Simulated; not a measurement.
# How long does r²SCAN take for Ta16PN14?

The system is a supercell of composition Ta16PN14. A run at the r²SCAN level (31 atoms, 3×3×3 k mesh) finished in 12 s, on 8 threads of an Intel Xeon Platinum 8488C (Sapphire Rapids). Every run below took under a minute.

Cell: 31 atoms, edges of 7.648 Å, angles of 109.5°, 11.11 Å³ per atom. Single points with forces, computed with an electronic-structure code. Settings: a 3×3×3 k mesh; no spin polarisation. Hardware for each run: 8 threads of an Intel Xeon Platinum 8488C (Sapphire Rapids).
- LDA (plane waves to 420 eV with PAW (an earlier set)): 9.1 s; no gap, largest force 0.355 eV/Å
- PBEsol (plane waves to 420 eV with PAW (an earlier set)): 8.0 s; no gap, largest force 0.205 eV/Å
- r²SCAN (plane waves to 500 eV with PAW (an earlier set)): 12 s; no gap, largest force 0.404 eV/Å

No ratio to LDA is drawn for r²SCAN, since the runs differ in settings.

The r²SCAN run was launched with `dft run input.yaml --threads 8 --pin off --max-ram 18841MiB --backend cpu --events-out ev --progress --plain --runs-dir out`.

Times are wall-clock times, each measured once on a host shared with other jobs, which makes it rough. The times of the program are those of a development build of December 2026. The results hold for the settings shown, and need not be converged.
